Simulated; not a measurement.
# The cost of calculations on GaBSiH5

GaBSiH5 (SMILES B[SiH2].[Ga].[H]) has 8 atoms, and is taken here as neutral and with spin multiplicity 2. A run at the r²SCAN-D4/def2-SVP level (89 basis functions) needed 3.9 s, on 2 threads of an Arm Neoverse V2.

Neighbour distances: B–Si 1.90 Å, Si–H 1.47 Å, B–H 1.18 Å. No bond of normal length joins BSiH4, Ga and H, which come within 2.08 Å. Single points, run with an electronic-structure code. Settings: unrestricted. Each run used 2 threads of an Arm Neoverse V2.
- r²SCAN-D4 (def2-SVP, 89 functions; no search from other starts): 3.9 s; energy −2241.68057 hartree
- HF (STO-3G, 37 functions): 3.9 s; energy −2213.70177 hartree

No cost ratio is given, since the runs differ in settings. ⟨S²⟩ of the unrestricted determinant reaches 1.13, against 0.75 for a pure spin state.

The r²SCAN-D4/def2-SVP run was launched with `dft run input.yaml --threads 2 --pin off --max-ram 4350MiB --events-out events.jsonl --progress --plain --runs-dir runs`.

Each time is the wall time of a single run on a shared host, where other jobs can slow it. The program was a development build of December 2026, and later builds may differ in speed. Unless noted, its times include a search for a lower state from other starts. Results belong to these settings; their convergence is not shown here.
